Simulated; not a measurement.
Si3H2F2 at 3 levels of theory: results, times and hardware

Si3H2F2 (SMILES F[Si]1(F)[Si][SiH2]1) has 7 atoms, and is taken here as neutral and with spin multiplicity 1. A run at the CCSD(T)/def2-SVP level (92 basis functions) needed 9.0 s, on 1 thread of an Arm Neoverse V2. Every run below took under a minute.

Neighbour distances: Si–Si 2.22 to 2.65 Å, Si–F 1.61 to 1.62 Å, Si–H 1.50 Å. Single points, computed with an electronic-structure code. Each one ran with 1 thread of an Arm Neoverse V2.

Method   Basis                       Energy (hartree)  Correlation energy (hartree)  HOMO–LUMO gap (eV)  Dipole (D)  Wall time  Notes
PBE0     def2-TZVPD (227 functions)  −1068.98403       –                             4.20                1.32        19 s       also forces
MP2      def2-TZVPP (216 functions)  −1067.83361       −0.84537                      –                   –           11 s       17 frozen orbitals
CCSD(T)  def2-SVP (92 functions)     −1067.11699       −0.70639                      –                   –           9.0 s      17 frozen orbitals

No ratio to PBE0/def2-TZVPD is drawn for MP2/def2-TZVPP or CCSD(T)/def2-SVP, since the runs differ in settings.

The CCSD(T)/def2-SVP run was launched with:
    dft run input.yaml --threads 1 --pin off --max-ram 2610MiB --events-out events.jsonl --progress --plain --runs-dir runs

Times are wall-clock times, each measured once on a host shared with other jobs, which makes it rough. The times of the program are those of a development build of December 2026. Unless noted, its times include a search for a lower state from other starts. Results belong to these settings; their convergence is not shown here.
